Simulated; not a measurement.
# What PBE and r²SCAN cost for Ga3Bi2As

The system is a crystal of composition Ga3Bi2As. A run at the r²SCAN level (6 atoms, 8×8×8 k mesh) took 3.0 min, on 2 threads of an Arm Neoverse N1. Every run below took under five minutes.

Cell: 6 atoms, space group Imm2, edges of 7.496 Å, angles of 146.4°, 60° and 131.9°, 28.65 Å³ per atom. Single points with forces, stress and bands on a path, run with an electronic-structure code. Settings: an 8×8×8 k mesh; no spin polarisation. Each run used 2 threads of an Arm Neoverse N1.

| Method | Basis | Gap (eV) | Pressure (GPa) | Largest force (eV/Å) | Wall time |
| --- | --- | --- | --- | --- | --- |
| PBE | PAW, 420 eV | none | 2.1 | 0.062 | 83 s |
| r²SCAN | PAW, 500 eV | none | 0.0 | 0.003 | 3.0 min |

No ratio is drawn from the two times, since the runs differ in settings.

The r²SCAN run was launched with `dft run input.yaml --threads 2 --pin off --max-ram 3686MiB --backend cpu --events-out ev --progress --plain --runs-dir out`.

Each time is the wall time of a single run on a host shared with other jobs, which makes it rough. The program was a development build of December 2026, and later builds may differ in speed. Results belong to these settings; their convergence is not shown here.
